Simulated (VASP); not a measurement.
Timings for YF5: PBE and r²SCAN

The system is a crystal of composition YF5. A run at the r²SCAN level (6 atoms, 8×8×8 k mesh) needed 19 min in VASP, with 1 MPI rank on an Intel Xeon.

Cell: 6 atoms, space group I4/m, edges of 4.435, 4.690 and 4.690 Å, angles of 102.9°, 118.2° and 61.8°, 12.62 Å³ per atom. Single point with forces, stress and fields on a grid, run with VASP 6.6.1. Settings: plane waves to 600 eV with PAW (F, Y_sv); a 5×5×5 k mesh; no spin polarisation. PBE took 40 s with 1 MPI rank on an Intel Xeon. Result: no gap, pressure 4.6 GPa, largest force 0.018 eV/Å.

Another cell: 6 atoms, space group I4/m, edges of 4.464, 5.116 and 5.116 Å, angles of 101°, 115.9° and 64.1°, 15.77 Å³ per atom. Single point with forces and stress, run with VASP 6.6.1. Settings: plane waves to 660 eV with PAW (F, Y_sv); an 8×8×8 k mesh; no spin polarisation. r²SCAN took 19 min with 1 MPI rank on an Intel Xeon. Result: no gap, pressure 9.3 GPa, largest force 2.483 eV/Å.

The forces show that the atoms are well away from equilibrium. The time of r²SCAN includes a first step with PBE, which took 5.7 min.

Each step of the r²SCAN run was launched with:
    mpirun -np 1 vasp_std > vasp.out

Times are wall-clock times, each measured once on a host shared with other jobs, which makes it rough. The results hold for the settings shown, and need not be converged.
